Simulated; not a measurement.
C6H18Mo at 3 levels of theory: results, times and hardware

C6H18Mo has 25 atoms, and is taken here as neutral and with spin multiplicity 3, which need not be its ground state. A run at the PBE0-D4/def2-TZVP level (334 basis functions) needed 1.7 min, on 4 threads of an Arm Neoverse V2. Every run below took under five minutes.

Neighbour distances: Mo–C 2.11 to 2.19 Å, C–H 1.10 to 1.11 Å. Single points, computed with an electronic-structure code. Settings: def2-TZVP (334 functions); unrestricted; no search from other starts; core potential. Each run used 4 threads of an Arm Neoverse V2.

Method     Energy (hartree)  Wall time  Notes
PBE-D4     −307.28350        12 s       started from an earlier run
r²SCAN-D4  −307.47427        26 s       started from an earlier run
PBE0-D4    −307.26552        1.7 min

No ratio to PBE-D4 is drawn for r²SCAN-D4 or PBE0-D4, because of different settings or a start from an earlier run.

The PBE0-D4 run was launched with:
    dft run in.yaml --threads 4 --pin off --events-out ev --progress --plain --max-ram 4787MiB

Times are wall-clock times, each measured once on a shared host, where other jobs can slow it. The times of the program are those of a development build of December 2026. Results belong to these settings; their convergence is not shown here.
